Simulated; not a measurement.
# GePH4OBr: results and run times by method

GePH4OBr has 8 atoms, and is taken here with a charge of +1 and with spin multiplicity 2. A run at the PBE0-DH/def2-SVP level (116 basis functions) needed 10 s, on 4 threads of an Arm Neoverse V1.

Neighbour distances include: Ge–Br 2.35 Å, Ge–P 2.23 Å, Ge–O 2.12 Å, Ge–H 1.64 Å. The geometry need not be a minimum. Single point, run with an electronic-structure code. Settings: cc-pVDZ (106 functions); restricted open-shell. ωB97M-V took 27 s on 4 threads of an Arm Neoverse V1. Result: energy −5069.42754 hartree.

Another geometry was used too. Neighbour distances include: Ge–Br 1.89 Å, Ge–P 2.52 Å, Ge–O 2.10 Å, Ge–H 1.42 Å. The geometry need not be a minimum. Single point, run with an electronic-structure code. Settings: def2-SVP (116 functions); unrestricted; density fitting. PBE0-DH (24 frozen orbitals) took 10 s on 4 threads of an Arm Neoverse V1. Result: energy −5067.87088 hartree.

The PBE0-DH/def2-SVP run was launched with `dft run in.yaml --threads 4 --pin off --events-out ev --progress --plain --max-ram 10444MiB`.

Each time is the wall time of a single run on a shared host, where other jobs can slow it. The times of the program are those of a development build of December 2026. Unless noted, its times include a search for a lower state from other starts. Results belong to these settings; their convergence is not shown here.
